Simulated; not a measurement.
# GaBSi2H3F: results and run times by method

GaBSi2H3F has 8 atoms, and is taken here as neutral and with spin multiplicity 1. A run at the r²SCAN-D4/def2-SVP level (111 basis functions) finished in 1.4 s, on 2 threads of an Intel Xeon 6975P-C (Granite Rapids). Every run below took under ten seconds.

Neighbour distances: Ga–Si 2.89 Å, Ga–F 1.84 Å, B–Si 1.80 to 1.84 Å, Si–H 1.48 to 1.50 Å. Single points, computed with an electronic-structure code. Each run used 2 threads of an Intel Xeon 6975P-C (Granite Rapids).

| Method | Basis | Energy (hartree) | HOMO–LUMO gap (eV) | Wall time | Notes |
| --- | --- | --- | --- | --- | --- |
| r²SCAN-D4 | def2-SVP (111 functions) | −2629.58133 | 1.42 | 1.4 s | no search from other starts |
| HF | STO-3G (49 functions) | −2595.94280 | – | 1.1 s |  |

No ratio is drawn from the two times, since the runs differ in settings.

The r²SCAN-D4/def2-SVP run was launched with `dft run input.yaml --threads 2 --pin off --max-ram 4350MiB --events-out events.jsonl --progress --plain --runs-dir runs`.

Each time is the wall time of a single run on a host shared with other jobs, which makes it rough. The program was a development build of December 2026, and later builds may differ in speed. Unless noted, its times include a search for a lower state from other starts. Results belong to these settings; their convergence is not shown here.
